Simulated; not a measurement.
The cost of calculations on CH2BSSi

CH2BSSi has 6 atoms, and is taken here with a charge of +1 and with spin multiplicity 1. A run at the r²SCAN-D4/def2-SVP level (74 basis functions) needed 1.5 s, on 1 thread of an Arm Neoverse V2. Every run below took under ten seconds.

Neighbour distances include: C–S 1.83 Å, B–S 1.73 Å, B–Si 1.96 Å, B–C 1.56 Å. Single points, computed with an electronic-structure code. Each run used 1 thread of an Arm Neoverse V2.

Method     Basis                    Energy (hartree)  Wall time  Notes
r²SCAN-D4  def2-SVP (74 functions)  −751.10782        1.5 s      no search from other starts
HF         STO-3G (30 functions)    −741.47488        0.12 s

No ratio is drawn from the two times, since the runs differ in settings.

The r²SCAN-D4/def2-SVP run was launched with:
    dft run input.yaml --threads 1 --pin off --max-ram 2610MiB --events-out events.jsonl --progress --plain --runs-dir runs

Times are wall-clock times, each measured once on a host shared with other jobs, which makes it rough. The times of the program are those of a development build of December 2026. Unless noted, its times include a search for a lower state from other starts. Results belong to these settings; their convergence is not shown here.
